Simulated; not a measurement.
# How long does r²SCAN take for Ta4PtSi?

The system is a crystal of composition Ta4PtSi. A run at the r²SCAN level (6 atoms, 12×12×6 k mesh) finished in 21 s, on 1 thread of an AMD EPYC 9R45 (Zen 5).

Starting cell: 6 atoms, space group P-6m2, edges of 4.500, 4.500 and 5.340 Å, angles of 90°, 90° and 120°, 15.61 Å³ per atom. Relaxation of cell and atoms, computed with an electronic-structure code. Settings: plane waves to 420 eV with PAW; a 4×4×3 k mesh; no spin polarisation. PBE took 9.0 s on 1 thread of an AMD EPYC 9R45 (Zen 5). Result: relaxed volume 16.90 Å³/atom, gap 0.18 eV.

Another cell: 6 atoms, space group P-6m2, edges of 4.627, 4.627 and 5.457 Å, angles of 90°, 90° and 120°, 16.87 Å³ per atom. Single point with forces and stress, computed with an electronic-structure code. Settings: plane waves to 500 eV with PAW; a 12×12×6 k mesh; no spin polarisation. r²SCAN took 21 s on 1 thread of an AMD EPYC 9R45 (Zen 5). Result: no gap, pressure −3.7 GPa, largest force 0.028 eV/Å.

The r²SCAN run was launched with `dft run input.yaml --threads 1 --pin off --max-ram 2560MiB --backend cpu --events-out ev --progress --plain --runs-dir out`.

Each time is the wall time of a single run on a shared host, where other jobs can slow it. The times of the program are those of a development build of December 2026. Gaps are read on the k mesh, which can miss the band edges. The results hold for the settings shown, and need not be converged.
